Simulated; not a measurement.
What PBE and CCSD(T) cost for C6W

C6W has 7 atoms, and is taken here as neutral and with spin multiplicity 1. A run at the CCSD(T)/def2-TZVP level (226 basis functions) needed 9.8 min, on 4 threads of an Arm Neoverse V2, building on an earlier run. Every run below took under ten minutes.

Neighbour distances: W–C 1.84 to 2.72 Å, C–C 1.29 to 1.35 Å. Single points, run with an electronic-structure code. Settings: def2-TZVP (226 functions); no search from other starts; core potential; started from an earlier run. Each one ran with 4 threads of an Arm Neoverse V2.

Method     Energy (hartree)  Correlation energy (hartree)  HOMO–LUMO gap (eV)  Dipole (D)  Wall time  Notes
PBE-D4     −295.22114        –                             0.07                –           2.2 s
r²SCAN-D4  −295.33570        –                             0.22                –           4.5 s
HF         −293.22160        –                             6.97                6.48        6.5 s      also forces
B3LYP-D4   −295.46361        –                             1.36                –           3.8 s
PBE0-D4    −295.13353        –                             1.71                –           3.2 s
RPA@PBE    −295.06170        −1.94987                      –                   –           13 s       6 frozen orbitals
CCSD(T)    −294.56730        −1.34569                      –                   –           9.8 min    6 frozen orbitals

No ratio to PBE-D4 is drawn for the higher levels, because of a start from an earlier run. The T1 diagnostic reaches 0.065, so coupled cluster is less dependable here than usual.

The CCSD(T) run was launched with:
    dft run in.yaml --threads 4 --pin off --events-out ev --progress --plain --max-ram 4787MiB

Each time is the wall time of a single run on a shared host, where other jobs can slow it. The times of the program are those of a development build of December 2026. The results hold for the settings shown, and need not be converged.
